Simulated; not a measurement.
The cost of calculations on Ti3AlB3

The system is a crystal of composition Ti3AlB3. A run at the r²SCAN level (7 atoms, 12×12×4 k mesh) took 25 s, on 1 thread of an Intel Xeon Platinum 8488C (Sapphire Rapids). Every run below took under five minutes.

Cell: 7 atoms, space group P3m1, edges of 3.087, 3.087 and 10.286 Å, angles of 90°, 90° and 120°, 12.13 Å³ per atom. Single points with forces and stress, computed with an electronic-structure code. Settings: a 12×12×4 k mesh; no spin polarisation. Hardware for each run: 1 thread of an Intel Xeon Platinum 8488C (Sapphire Rapids).

Method  Basis        Gap (eV)  Pressure (GPa)  Largest force (eV/Å)  Wall time  Notes
PBE     PAW, 420 eV  none      0.0             0.005                 1.7 min    also bands on a path, DOS, Bader charges, populations and fields on a grid
r²SCAN  PAW, 500 eV  none      −1.2            0.143                 25 s

No cost ratio is given, since the runs differ in settings.

The r²SCAN run was launched with:
    dft run input.yaml --threads 1 --pin off --max-ram 2560MiB --backend cpu --events-out ev --progress --plain --runs-dir out

Times are wall-clock times, each measured once on a host shared with other jobs, which makes it rough. The times of the program are those of a development build of December 2026. The results hold for the settings shown, and need not be converged.
